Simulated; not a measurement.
# Sn7O16 at 3 levels of theory: results, times and hardware

The system is a supercell of composition Sn7O16 with a charge of −2 per cell. A run at the HSE06 level (23 atoms, 1×1×1 shifted k mesh) took 49 s, on one NVIDIA H100 GPU and 2 threads of an AMD EPYC 7R13 (Zen 3), building on an earlier run.

Cell: 23 atoms, edges of 6.827, 6.827 and 6.476 Å, angles of 90°, 13.12 Å³ per atom. Single points with forces, run with an electronic-structure code. Settings: a 1×1×1 shifted k mesh; no spin polarisation. Each one ran with one NVIDIA H100 GPU and 2 threads of an AMD EPYC 7R13 (Zen 3).
- PBE (plane waves to 420 eV with PAW (an earlier set); started from an earlier run; also populations and analysis of states): 24 s; gap 0.01 eV, largest force 0.016 eV/Å
- r²SCAN (plane waves to 500 eV with PAW (an earlier set)): 11 s; gap 0.01 eV, largest force 0.562 eV/Å
- HSE06 (plane waves to 420 eV with PAW (an earlier set); started from an earlier run; also populations and analysis of states): 49 s; gap 0.56 eV, largest force 0.772 eV/Å

No ratio to PBE is drawn for r²SCAN or HSE06, because of different settings or a start from an earlier run. From PBE to HSE06 the gap goes from 0.01 to 0.56 eV. At one k point in this cell, the results of HSE06 may be off.

Each time is the wall time of a single run on a host shared with other jobs, which makes it rough. Other jobs may have used the GPU too. The times of the program are those of a development build of December 2026. Gaps lie between the cell's highest filled and lowest empty level on the k mesh. The 1×1×1 mesh is coarse, and a denser one would cost more. The results hold for the settings shown, and need not be converged.
